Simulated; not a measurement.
# What LDA and HSE06 cost for Al25C3H11O37

The system is a slab of composition Al25C3H11O37. A run at the HSE06-D3(BJ) level (76 atoms, 1×1×1 k mesh) finished in 5.7 s, on one NVIDIA H100 GPU and 4 threads of an AMD EPYC 7R13 (Zen 3). Every run below took under ten seconds.

Cell: 76 atoms, edges of 9.518, 9.518 and 21.506 Å, angles of 90°, 90° and 120°. Single points, computed with an electronic-structure code. Settings: a 1×1×1 k mesh; no spin polarisation. Each run used one NVIDIA H100 GPU and 4 threads of an AMD EPYC 7R13 (Zen 3).
- LDA (plane waves to 420 eV with PAW; also forces): 1.6 s; gap 0.53 eV, largest force 7.057 eV/Å
- revPBE-D3(BJ) (plane waves to 420 eV with PAW; also forces): 1.7 s; gap 0.50 eV, largest force 6.563 eV/Å
- r²SCAN+rVV10 (plane waves to 500 eV with PAW; also forces): 8.7 s; gap 0.79 eV, largest force 7.279 eV/Å
- HSE06-D3(BJ) (plane waves to 420 eV with PAW): 5.7 s; gap 1.64 eV

No ratio to LDA is drawn for r²SCAN+rVV10 or HSE06-D3(BJ), since the runs differ in settings. From LDA to HSE06-D3(BJ) the gap goes from 0.53 to 1.64 eV. The forces show that the atoms are well away from equilibrium.

Each time is the wall time of a single run on a host shared with other jobs, which makes it rough. Other jobs may have used the GPU too. The program was a development build of December 2026, and later builds may differ in speed. Gaps lie between the cell's highest filled and lowest empty level on the k mesh. The 1×1×1 mesh is coarse, and a denser one would cost more. The results hold for the settings shown, and need not be converged.
